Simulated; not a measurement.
# What SVWN5 and PBE0 cost for CH3F3SSn

CH3F3SSn has 9 atoms, and is taken here with a charge of −1 and with spin multiplicity 2. A run at the PBE0/def2-SVPD level (172 basis functions) took 4.8 s, on 2 threads of an AMD EPYC 9B14 (Zen 4).

Neighbour distances: Sn–S 2.37 Å, Sn–F 1.91 to 1.92 Å, C–S 1.83 Å, C–H 1.10 Å. Single point, run with an electronic-structure code. Settings: def2-SVPD (172 functions); unrestricted; no search from other starts; core potential. PBE0 took 4.8 s on 2 threads of an AMD EPYC 9B14 (Zen 4). Result: energy −951.25652 hartree.

Another geometry was used too. Neighbour distances: Sn–S 2.62 Å, Sn–F 2.12 Å, C–S 2.04 Å, C–H 1.22 Å. The geometry need not be a minimum. Single point, run with an electronic-structure code. Settings: def2-TZVP (229 functions); restricted open-shell; core potential. SVWN5 took 4.0 s on 4 threads of an Intel Xeon Platinum 8259CL (Cascade Lake). Result: energy −948.28703 hartree.

The PBE0/def2-SVPD run was launched with `dft run input.yaml --threads 2 --pin off --max-ram 5220MiB --events-out events.jsonl --progress --plain --runs-dir runs`.

Times are wall-clock times, each measured once on a host shared with other jobs, which makes it rough. The program was a development build of December 2026, and later builds may differ in speed. Unless noted, its times include a search for a lower state from other starts. Results belong to these settings; their convergence is not shown here.
